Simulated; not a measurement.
# CH3AlF2 at 8 levels of theory: results, times and hardware

CH3AlF2 has 7 atoms, and is taken here with a charge of +1 and with spin multiplicity 2. A run at the CCSD(T)/def2-TZVPP level (177 basis functions) finished in 12 min, on 2 threads of an Arm Neoverse V1.

Neighbour distances include: Al–F 1.65 Å, Al–C 1.97 Å, C–F 1.39 Å, Al–H 1.58 Å. Single points, run with an electronic-structure code. Settings: unrestricted. Each run used 2 threads of an Arm Neoverse V1.

| Method | Basis | Energy (hartree) | Correlation energy (hartree) | Wall time | Notes |
| --- | --- | --- | --- | --- | --- |
| PBE-D4 | def2-TZVPP (177 functions) | −481.44021 | – | 7.0 s |  |
| r²SCAN-D4 | def2-TZVPP (177 functions) | −481.68058 | – | 11 s |  |
| B3LYP-D4 | def2-TZVPP (177 functions) | −481.83974 | – | 4.7 s |  |
| PBE0-D4 | def2-TZVPP (177 functions) | −481.45228 | – | 4.8 s |  |
| ωB97M-V | def2-TZVPP (177 functions) | −481.71292 | – | 16 s |  |
| B2PLYP | def2-TZVPP (177 functions) | −481.54660 | – | 12 s | 8 frozen orbitals |
| MP2 | def2-QZVPP (331 functions) | −481.00882 | −0.78850 | 30 s | 8 frozen orbitals |
| CCSD(T) | def2-TZVPP (177 functions) | −480.97473 | −0.77347 | 12 min | 8 frozen orbitals |

No ratio to PBE-D4/def2-TZVPP is drawn for the higher levels, because of different settings or searches for a lower state.

The CCSD(T)/def2-TZVPP run was launched with `dft run in.yaml --threads 2 --pin off --events-out ev --progress --plain --max-ram 4352MiB`.

Each time is the wall time of a single run on a host shared with other jobs, which makes it rough. The program was a development build of December 2026, and later builds may differ in speed. Unless noted, its times include a search for a lower state from other starts. The results hold for the settings shown, and need not be converged.
